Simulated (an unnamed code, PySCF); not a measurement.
The cost of calculations on C4H3Cl2N

C4H3Cl2N (SMILES N#CCC(Cl)=CCl) has 10 atoms, and is taken here as neutral and with spin multiplicity 1. A run at the CCSD(T)/def2-SVP level (121 basis functions) took 17 s in the unnamed code, on 2 threads of an Intel Xeon at 2.7 GHz. Every run below took under a minute.

Neighbour distances: C–Cl 1.71 to 1.72 Å, C–N 1.16 Å, C–C 1.34 to 1.51 Å, C–H 1.09 to 1.10 Å. Single points, run with the unnamed code. Hardware for each run: 2 threads of an Intel Xeon at 2.7 GHz.

Method   Basis                       Energy (hartree)  Correlation energy (hartree)  Wall time  Notes
MP2      def2-TZVPP (281 functions)  −1127.92772       −1.19755                      12 s       15 frozen orbitals
CCSD(T)  def2-SVP (121 functions)    −1127.20407       −1.02974                      17 s       15 frozen orbitals

No ratio is drawn from the two times, since the runs differ in settings.

Another geometry was used too. Neighbour distances: C–Cl 1.71 to 1.73 Å, C–N 1.14 Å, C–C 1.33 to 1.50 Å, C–H 1.08 to 1.09 Å. TDDFT calculation with polarisability and fields on a grid, computed with PySCF 2.14.0 (with in-house routines). Settings: def2-SVPD (178 functions); density fitting; PBE0 (6 singlets and 2 triplets). Result: lowest singlet excitation 5.99 eV, HOMO–LUMO gap 6.71 eV.

Another geometry was used too. Neighbour distances: C–Cl 1.71 to 1.73 Å, C–N 1.14 Å, C–C 1.33 to 1.50 Å, C–H 1.08 to 1.10 Å. Single point, run with the unnamed code. Settings: def2-SVP (121 functions); no search from other starts. r²SCAN-D4 took 2.2 s on 2 threads of an Intel Xeon at 2.7 GHz. Result: energy −1128.71281 hartree.

The CCSD(T)/def2-SVP run was launched with:
    dft run input.yaml --threads 2 --pin off --max-ram 4350MiB --events-out events.jsonl --progress --plain --runs-dir runs

Times are wall-clock times, each measured once on a shared host, where other jobs can slow it. The times of the unnamed code are those of a development build of December 2026. Unless noted, its times include a search for a lower state from other starts. Results belong to these settings; their convergence is not shown here.
